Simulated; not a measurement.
# BH4SO2Cl at 2 levels of theory: results, times and hardware

BH4SO2Cl has 9 atoms, and is taken here as neutral and with spin multiplicity 1. A geometry optimisation at the PBE0-D4/6-31G* level (91 basis functions) finished in 45 s, on 2 threads of an Arm Neoverse V1. Every run below took under a minute.

Neighbour distances at the start include: B–S 1.87 Å, B–O 1.36 Å, Cl–H 1.33 Å, S–H 1.35 Å. No bond of normal length joins BH3SO2 and HCl, which come within 2.55 Å. Geometry optimisation, computed with an electronic-structure code. Settings: 6-31G* (91 functions). PBE0-D4 took 45 s on 2 threads of an Arm Neoverse V1. Result: energy −1035.69789 hartree, dipole 4.91 D.

Neighbour distances at the start include: B–S 1.87 Å, B–O 1.36 Å, Cl–H 1.34 Å, S–H 1.35 Å. No bond of normal length joins BH3SO2 and HCl, which come within 2.52 Å. Geometry optimisation, computed with an electronic-structure code. Settings: def2-SVP (98 functions). r²SCAN-D4 took 21 s on 4 threads of an Arm Neoverse V2. Result: energy −1035.69027 hartree, dipole 3.54 D.

The PBE0-D4/6-31G* run was launched with `dft run input.yaml --threads 2 --pin off --max-ram 3072MiB --backend cpu --events-out ev --progress --plain --runs-dir out`.

Times are wall-clock times, each measured once on a shared host, where other jobs can slow it. The times of the program are those of a development build of December 2026. Unless noted, its times include a search for a lower state from other starts. Results belong to these settings; their convergence is not shown here.
